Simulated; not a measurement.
Cu4Br3 at 8 levels of theory: results, times and hardware

Cu4Br3 has 7 atoms, and is taken here as neutral and with spin multiplicity 2. A run at the RPA@PBE/def2-SVP level (220 basis functions) took 24 s, on 4 threads of an Arm Neoverse V1, building on an earlier run. Every run below took under five minutes.

Neighbour distances: Cu–Br 2.30 to 2.43 Å, Cu–Cu 2.33 to 2.54 Å. Single points, computed with an electronic-structure code. Settings: unrestricted; no search from other starts. Each run used 4 threads of an Arm Neoverse V1.

Method     Basis                     Energy (hartree)  Correlation energy (hartree)  Wall time  Notes
PBE-D4     def2-SVP (220 functions)  −14280.84311      –                             13 s       started from an earlier run
r²SCAN-D4  def2-SVP (220 functions)  −14282.92657      –                             35 s       started from an earlier run
HF         6-31G (189 functions)     −14270.91472      –                             22 s
B3LYP-D4   6-31G (189 functions)     −14282.73808      –                             39 s
PBE0-D4    def2-SVP (220 functions)  −14281.11505      –                             19 s       started from an earlier run
PBE-QIDH   def2-SVP (220 functions)  −14278.83851      –                             2.1 min    63 frozen orbitals; started from an earlier run; also forces
MP2        def2-SVP (220 functions)  −14273.36510      −1.97909                      30 s       63 frozen orbitals; started from an earlier run
RPA@PBE    def2-SVP (220 functions)  −14273.79657      −2.60739                      24 s       63 frozen orbitals; started from an earlier run

With matching settings and hardware, B3LYP-D4/6-31G took about 1.8 times as long as HF/6-31G. No ratio to HF/6-31G is drawn for the other higher levels, since the runs differ in settings.

The RPA@PBE/def2-SVP run was launched with:
    dft run in.yaml --threads 4 --pin off --events-out ev --progress --plain --max-ram 6963MiB

Each time is the wall time of a single run on a shared host, where other jobs can slow it. The program was a development build of December 2026, and later builds may differ in speed. The results hold for the settings shown, and need not be converged.
